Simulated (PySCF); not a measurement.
# How long does PBE0 take for C4H16AlNSi?

C4H16AlNSi (SMILES C[N+](C)(C)[AlH2-][CH2][SiH3]) has 23 atoms, and is taken here as neutral and with spin multiplicity 1. An NMR calculation at the PBE0/pcSseg-1 level (213 basis functions) took 1.7 min in PySCF, on 1 thread of an Arm Neoverse N1. Every run below took under five minutes.

Neighbour distances include: Al–N 2.08 Å, Si–C 1.86 Å, Al–C 1.99 Å, C–N 1.47 Å. NMR calculations, computed with PySCF 2.14.0 (with in-house routines). Settings: pcSseg-1 (213 functions); density fitting. Hardware for each run: 1 thread of an Arm Neoverse N1.

| Method | Mean C shielding (ppm) | Mean H shielding (ppm) | HOMO–LUMO gap (eV) | Wall time | Notes |
| --- | --- | --- | --- | --- | --- |
| KT2 | 150.9 | 28.59 | 5.66 | 1.7 min |  |
| PBE0 | 153.5 | 28.77 | 7.83 | 1.7 min | also field gradients and fields on a grid |

No cost ratio is given, since the runs differ in settings.

Each time is the wall time of a single run on a host shared with other jobs, which makes it rough. Results belong to these settings; their convergence is not shown here.
